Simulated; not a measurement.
# WRe3 at 2 levels of theory: results, times and hardware

The system is a crystal of composition WRe3. A relaxation of cell and atoms at the r²SCAN level (4 atoms, 4×4×4 k mesh) needed 12 s, on 1 thread of an Arm Neoverse V2. Every run below took under a minute.

Starting cell: 4 atoms, space group Pm-3m, edges of 3.938 Å, angles of 90°, 15.26 Å³ per atom. Relaxations of cell and atoms, run with an electronic-structure code. Settings: no spin polarisation.

| Method | Basis | k mesh | Relaxed volume (Å³/atom) | Gap (eV) | Wall time | Hardware |
| --- | --- | --- | --- | --- | --- | --- |
| PBE | PAW, 420 eV | 12×12×12 | 15.32 | none | 42 s | 1 thread, Arm Neoverse V1 |
| r²SCAN | PAW, 500 eV | 4×4×4 | 15.07 | none | 12 s | 1 thread, Arm Neoverse V2 |

No ratio is drawn from the two times, since the runs differ in hardware and settings.

The r²SCAN run was launched with `dft run input.yaml --threads 1 --pin off --max-ram 3072MiB --backend cpu --events-out ev --progress --plain --runs-dir out`.

Each time is the wall time of a single run on a host shared with other jobs, which makes it rough. The times of the program are those of a development build of December 2026. Results belong to these settings; their convergence is not shown here.
